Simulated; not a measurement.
# Timings for C4H4Cu: PBE, CCSD(T) and more

C4H4Cu has 9 atoms, and is taken here with a charge of +1 and with spin multiplicity 1. A run at the CCSD(T)/def2-TZVPP level (244 basis functions) needed 2.5 min, on 4 threads of an Intel Xeon Platinum 8581C (Emerald Rapids), building on an earlier run. Every run below took under five minutes.

Neighbour distances: Cu–C 2.11 Å, C–C 1.23 Å, C–H 1.08 Å. Single points, computed with an electronic-structure code. Settings: no search from other starts. Hardware for each run: 4 threads of an Intel Xeon Platinum 8581C (Emerald Rapids).

| Method | Basis | Energy (hartree) | Correlation energy (hartree) | HOMO–LUMO gap (eV) | Wall time | Notes |
| --- | --- | --- | --- | --- | --- | --- |
| LDA | def2-TZVP (193 functions) | −1790.84458 | – | 4.87 | 0.65 s | started from an earlier run |
| PBE-D4 | def2-TZVP (193 functions) | −1794.61367 | – | 4.82 | 1.0 s | started from an earlier run |
| r²SCAN-D4 | def2-TZVP (193 functions) | −1794.95040 | – | 5.13 | 1.7 s | started from an earlier run |
| HF | 6-31G (71 functions) | −1792.03767 | – | 14.21 | 0.30 s |  |
| BHLYP-D4 | def2-TZVP (193 functions) | −1794.89477 | – | 9.94 | 1.6 s | started from an earlier run |
| HSE06-D4 | def2-TZVP (193 functions) | −1794.60194 | – | 6.67 | 1.5 s | started from an earlier run |
| PBE0-D4 | def2-TZVP (193 functions) | −1794.61417 | – | 7.47 | 1.4 s | started from an earlier run |
| B2PLYP | def2-TZVP (193 functions) | −1794.61955 | – | – | 2.4 s | 13 frozen orbitals; started from an earlier run |
| MP2 | def2-TZVP (193 functions) | −1793.50326 | −1.05570 | – | 1.4 s | 13 frozen orbitals; started from an earlier run |
| RPA@PBE | def2-TZVP (193 functions) | −1793.87815 | −1.51245 | – | 2.1 s | 13 frozen orbitals; started from an earlier run |
| CCSD(T) | def2-TZVPP (244 functions) | −1793.59100 | −1.14100 | – | 2.5 min | 13 frozen orbitals; started from an earlier run |

No ratio to PBE-D4/def2-TZVP is drawn for the higher levels, because of different settings or a start from an earlier run.

The CCSD(T)/def2-TZVPP run was launched with `dft run in.yaml --threads 4 --pin off --events-out ev --progress --plain --max-ram 3916MiB`.

Each time is the wall time of a single run on a shared host, where other jobs can slow it. The program was a development build of December 2026, and later builds may differ in speed. Results belong to these settings; their convergence is not shown here.
